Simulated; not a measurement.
# The cost of calculations on B3As4

The system is a crystal of composition B3As4. A run at the r²SCAN level (7 atoms, 6×6×6 k mesh) finished in 17 s, on 1 thread of an Arm Neoverse V1. Every run below took under a minute.

Cell: 7 atoms, space group P-43m, edges of 4.769 Å, angles of 90°, 15.49 Å³ per atom. Single points with forces and stress, computed with an electronic-structure code. Settings: no spin polarisation. Hardware for each run: 1 thread of an Arm Neoverse V1.

| Method | Basis | k mesh | Gap (eV) | Pressure (GPa) | Largest force (eV/Å) | Wall time |
| --- | --- | --- | --- | --- | --- | --- |
| PBE | PAW, 420 eV | 4×4×4 | none | −0.1 | 0.091 | 3.7 s |
| r²SCAN | PAW, 500 eV | 6×6×6 | none | −1.7 | 0.163 | 17 s |

No cost ratio is given, since the runs differ in settings.

The r²SCAN run was launched with `dft run input.yaml --threads 1 --pin off --max-ram 2560MiB --backend cpu --events-out ev --progress --plain --runs-dir out`.

Times are wall-clock times, each measured once on a host shared with other jobs, which makes it rough. The times of the program are those of a development build of December 2026. Results belong to these settings; their convergence is not shown here.
